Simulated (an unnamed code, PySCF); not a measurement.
C4H3NO2: results and run times by method

C4H3NO2 (SMILES C=C(C#N)C(=O)O) has 10 atoms, and is taken here as neutral and with spin multiplicity 1. A run at the CCSD(T)/def2-SVP level (113 basis functions) took 20 s in the unnamed code, on 2 threads of an Intel Xeon at 2.7 GHz.

Neighbour distances include: C–O 1.20 to 1.33 Å, C–N 1.16 Å, C–C 1.34 to 1.50 Å, O–H 0.97 Å. Single points, computed with the unnamed code. Each one ran with 2 threads of an Intel Xeon at 2.7 GHz.

Method   Basis                       Energy (hartree)  Correlation energy (hartree)  Wall time  Notes
MP2      def2-TZVPP (259 functions)  −358.78640        −1.26078                      9.0 s      7 frozen orbitals
CCSD(T)  def2-SVP (113 functions)    −358.19528        −1.08927                      20 s       7 frozen orbitals

No ratio is drawn from the two times, since the runs differ in settings.

Another geometry was used too. Neighbour distances include: C–O 1.20 to 1.34 Å, C–N 1.14 Å, C–C 1.33 to 1.50 Å, O–H 0.97 Å. NMR calculation, run with PySCF 2.14.0 (with in-house routines). Settings: pcSseg-1 (134 functions); density fitting; PBE0. Result: mean C shielding 46.6 ppm, mean H shielding 25.00 ppm, HOMO–LUMO gap 6.32 eV.

Another geometry was used too. Neighbour distances include: C–O 1.20 to 1.33 Å, C–N 1.14 Å, C–C 1.34 to 1.50 Å, O–H 0.97 Å. Single point, computed with the unnamed code. Settings: def2-SVP (113 functions); no search from other starts. r²SCAN-D4 took 2.2 s on 2 threads of an Intel Xeon at 2.7 GHz. Result: energy −358.94132 hartree.

The CCSD(T)/def2-SVP run was launched with:
    dft run input.yaml --threads 2 --pin off --max-ram 4350MiB --events-out events.jsonl --progress --plain --runs-dir runs

Each time is the wall time of a single run on a shared host, where other jobs can slow it. The unnamed code was a development build of December 2026, and later builds may differ in speed. Unless noted, its times include a search for a lower state from other starts. Results belong to these settings; their convergence is not shown here.
